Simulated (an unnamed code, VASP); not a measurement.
# How long does HSE06 take for Mg12Ge3Si3?

The system is an interface cell of composition Mg12Ge3Si3. A run at the HSE06 level (18 atoms, 6×6×1 k mesh) needed 65 s in the unnamed code, on 4 threads of an Intel Xeon 6975P-C (Granite Rapids).

Cell: 18 atoms, edges of 4.500, 4.500 and 22.152 Å, angles of 90°, 90° and 120°. Single point with fields on a grid, computed with the unnamed code. Settings: plane waves to 420 eV with PAW (an earlier set); a 6×6×1 k mesh; no spin polarisation. HSE06 took 65 s on 4 threads of an Intel Xeon 6975P-C (Granite Rapids). Result: gap 0.52 eV.

The cell is the same as above. Single point with forces and stress, run with VASP 6.6.1. Settings: plane waves to 520 eV with PAW (Ge_d, Mg, Si); a 6×6×2 k mesh; no spin polarisation. PBE result: gap 0.14 eV.

The HSE06 run was launched with `dft run input.yaml --threads 4 --pin off --max-ram 10240MiB --backend cpu --events-out ev --progress --plain --runs-dir out`.

Each time is the wall time of a single run on a shared host, where other jobs can slow it. The times of the unnamed code are those of a development build of December 2026. Gaps lie between the cell's highest filled and lowest empty level on the k mesh. Results belong to these settings; their convergence is not shown here.
